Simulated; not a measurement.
# Timings for Si31C32BiH: PBEsol and HSE06

The system is a supercell of composition Si31C32BiH with a charge of +1 per cell. A run at the HSE06 level (65 atoms, 1×1×1 shifted k mesh) took 4.8 min, on 7 threads of an Arm Neoverse V2. Every run below took under five minutes.

Cell: 65 atoms, edges of 8.714 Å, angles of 90°, 10.18 Å³ per atom. Single point with forces, populations and analysis of states, run with an electronic-structure code. Settings: plane waves to 420 eV with PAW; a 1×1×1 shifted k mesh; spin-polarised; symmetry off. HSE06 took 4.8 min on 7 threads of an Arm Neoverse V2. Result: largest force 0.268 eV/Å.

At one k point in this cell, the results of HSE06 may be off.

Starting cell: 65 atoms, edges of 8.714 Å, angles of 90°, 10.18 Å³ per atom. Its atoms' positions may differ from those above. Relaxation of the atoms, run with an electronic-structure code. Further output: populations. Settings: plane waves to 420 eV with PAW; a 1×1×1 shifted k mesh; spin-polarised; symmetry off. PBEsol took 43 s on 7 threads of an Arm Neoverse V2. Result: gap 0.52 eV, net moment 1.00 μB.

Times are wall-clock times, each measured once on a shared host, where other jobs can slow it. The times of the program are those of a development build of December 2026. With spin, its times can include a search for a lower state. Gaps lie between the cell's highest filled and lowest empty level on the k mesh. The 1×1×1 mesh is coarse, and a denser one would cost more. The results hold for the settings shown, and need not be converged.
